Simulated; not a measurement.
# Si3H6ClF: results and run times by method

Si3H6ClF (SMILES F[SiH2][SiH2][SiH2]Cl) has 11 atoms, and is taken here as neutral and with spin multiplicity 1. A run at the CCSD(T)/def2-SVP level (116 basis functions) needed 5.4 s, on 2 threads of an Intel Xeon 6975P-C (Granite Rapids).

Neighbour distances: Si–Cl 2.08 Å, Si–Si 2.34 Å, Si–F 1.64 Å, Si–H 1.49 Å. Single points, run with an electronic-structure code. Each run used 2 threads of an Intel Xeon 6975P-C (Granite Rapids).

| Method | Basis | Energy (hartree) | Correlation energy (hartree) | Wall time | Notes |
| --- | --- | --- | --- | --- | --- |
| MP2 | def2-TZVPP (283 functions) | −1430.23727 | −0.80647 | 5.4 s | 21 frozen orbitals |
| CCSD(T) | def2-SVP (116 functions) | −1429.52189 | −0.69396 | 5.4 s | 21 frozen orbitals |

No cost ratio is given, since the runs differ in settings.

Another geometry was used too. Neighbour distances: Si–Cl 2.03 Å, Si–Si 2.32 Å, Si–F 1.62 Å, Si–H 1.46 to 1.47 Å. Single point, run with an electronic-structure code. Settings: def2-SVP (116 functions); no search from other starts. r²SCAN-D4 took 1.0 s on 2 threads of an Intel Xeon 6975P-C (Granite Rapids). Result: energy −1431.56552 hartree, HOMO–LUMO gap 5.81 eV.

The CCSD(T)/def2-SVP run was launched with `dft run input.yaml --threads 2 --pin off --max-ram 4350MiB --events-out events.jsonl --progress --plain --runs-dir runs`.

Each time is the wall time of a single run on a shared host, where other jobs can slow it. The program was a development build of December 2026, and later builds may differ in speed. Unless noted, its times include a search for a lower state from other starts. The results hold for the settings shown, and need not be converged.
